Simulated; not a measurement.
# LiNbO3 at 2 levels of theory: results, times and hardware

The system is a crystal of composition LiNbO3. A relaxation of cell and atoms at the r²SCAN+rVV10 level (10 atoms, 6×6×6 k mesh) finished in 19 s, on 4 threads of an Arm Neoverse V1. Every run below took under a minute.

Starting cell: 10 atoms, space group I4/mcm, edges of 5.446 Å, angles of 121.1°, 121.1° and 88.1°, 11.23 Å³ per atom. Relaxation of cell and atoms, computed with an electronic-structure code. Settings: plane waves to 500 eV with PAW; a 6×6×6 k mesh; no spin polarisation. r²SCAN+rVV10 took 19 s on 4 threads of an Arm Neoverse V1. Result: relaxed volume 11.24 Å³/atom, gap 2.46 eV.

Starting cell: 10 atoms, space group I4/mcm, edges of 5.497 Å, angles of 120.2°, 120.2° and 89.7°, 11.72 Å³ per atom. Relaxation of cell and atoms, run with an electronic-structure code. Settings: plane waves to 420 eV with PAW; a 6×6×6 k mesh; no spin polarisation. PBEsol took 24 s on 4 threads of an Arm Neoverse V1. Result: relaxed volume 11.23 Å³/atom, gap 2.02 eV.

The r²SCAN+rVV10 run was launched with `dft run input.yaml --threads 4 --pin off --max-ram 4608MiB --backend cpu --events-out ev --progress --plain --runs-dir out`.

Each time is the wall time of a single run on a shared host, where other jobs can slow it. The times of the program are those of a development build of December 2026. Gaps are read on the k mesh, which can miss the band edges. Results belong to these settings; their convergence is not shown here.
